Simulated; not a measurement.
# How long does CCSD(T) take for Si2NH4?

Si2NH4 (SMILES N1[SiH][SiH2]1) has 7 atoms, and is taken here as neutral and with spin multiplicity 2. A run at the CCSD(T)/def2-TZVPP level (171 basis functions) took 79 s, on 2 threads of an Arm Neoverse V1. Every run below took under five minutes.

Neighbour distances: Si–Si 2.25 Å, Si–N 1.74 Å, Si–H 1.49 to 1.51 Å, N–H 1.01 Å. Single points, run with an electronic-structure code. Settings: def2-TZVPP (171 functions); unrestricted. Each one ran with 2 threads of an Arm Neoverse V1.

| Method | Energy (hartree) | Correlation energy (hartree) | Wall time | Notes |
| --- | --- | --- | --- | --- |
| PBE-D4 | −635.77608 | – | 2.8 s |  |
| r²SCAN-D4 | −636.05577 | – | 6.5 s |  |
| B3LYP-D4 | −636.18860 | – | 4.2 s |  |
| PBE0-D4 | −635.83255 | – | 4.3 s |  |
| ωB97M-V | −636.06507 | – | 15 s |  |
| CCSD(T) | −635.12885 | −0.48507 | 79 s | 11 frozen orbitals |

No ratio to PBE-D4 is drawn for the higher levels, because of different settings or searches for a lower state.

The CCSD(T) run was launched with `dft run in.yaml --threads 2 --pin off --events-out ev --progress --plain --max-ram 4352MiB`.

Each time is the wall time of a single run on a host shared with other jobs, which makes it rough. The program was a development build of December 2026, and later builds may differ in speed. Unless noted, its times include a search for a lower state from other starts. The results hold for the settings shown, and need not be converged.
